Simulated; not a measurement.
# How long does CCSD(T) take for BSiNH8O?

BSiNH8O has 12 atoms, and is taken here as neutral and with spin multiplicity 1. A run at the CCSD(T)/def2-TZVPP level (247 basis functions) needed 2.1 min, on 4 threads of an Intel Xeon at 2.5 GHz. Every run below took under five minutes.

Neighbour distances include: Si–O 1.62 Å, B–O 1.44 Å, B–N 1.64 Å, Si–H 1.49 Å. The geometry need not be a minimum. Single points, computed with an electronic-structure code. Each one ran with 4 threads of an Intel Xeon at 2.5 GHz.

| Method | Basis | Energy (hartree) | Correlation energy (hartree) | HOMO–LUMO gap (eV) | Wall time | Notes |
| --- | --- | --- | --- | --- | --- | --- |
| BLYP-D4 | def2-TZVPP (247 functions) | −449.24337 | – | – | 5.5 s |  |
| PBE-D4 | def2-TZVPP (247 functions) | −448.93884 | – | – | 3.4 s |  |
| B97M-V | def2-TZVPP (247 functions) | −449.19555 | – | – | 11 s |  |
| r²SCAN-D4 | def2-TZVPP (247 functions) | −449.17737 | – | – | 6.5 s |  |
| HF | STO-3G (32 functions) | −442.26633 | – | – | 0.25 s |  |
| B3LYP-D4 | def2-TZVPP (247 functions) | −449.34092 | – | – | 4.1 s |  |
| PBE0-D4 | def2-TZVPP (247 functions) | −448.98658 | – | 6.92 | 4.7 s |  |
| ωB97M-V | def2-TZVPP (247 functions) | −449.19386 | – | – | 9.6 s |  |
| B2PLYP | def2-TZVPP (247 functions) | −449.04815 | – | – | 7.0 s | 8 frozen orbitals |
| MP2 | def2-QZVPP (481 functions) | −448.53991 | −0.76699 | – | 39 s | 8 frozen orbitals |
| RPA@PBE | def2-TZVPP (247 functions) | −448.92347 | −1.21834 | – | 8.5 s | 8 frozen orbitals |
| CCSD(T) | def2-TZVPP (247 functions) | −448.54156 | −0.78617 | – | 2.1 min | 8 frozen orbitals |

On like hardware and at like settings, B2PLYP/def2-TZVPP took about 2.1 times as long as PBE-D4/def2-TZVPP, RPA@PBE/def2-TZVPP about 2.5 times and CCSD(T)/def2-TZVPP about 38 times. No ratio to PBE-D4/def2-TZVPP is drawn for MP2/def2-QZVPP, since the runs differ in settings.

The CCSD(T)/def2-TZVPP run was launched with `dft run in.yaml --threads 4 --pin off --events-out ev --progress --plain --max-ram 9574MiB`.

Times are wall-clock times, each measured once on a shared host, where other jobs can slow it. The program was a development build of December 2026, and later builds may differ in speed. Unless noted, its times include a search for a lower state from other starts. The results hold for the settings shown, and need not be converged.
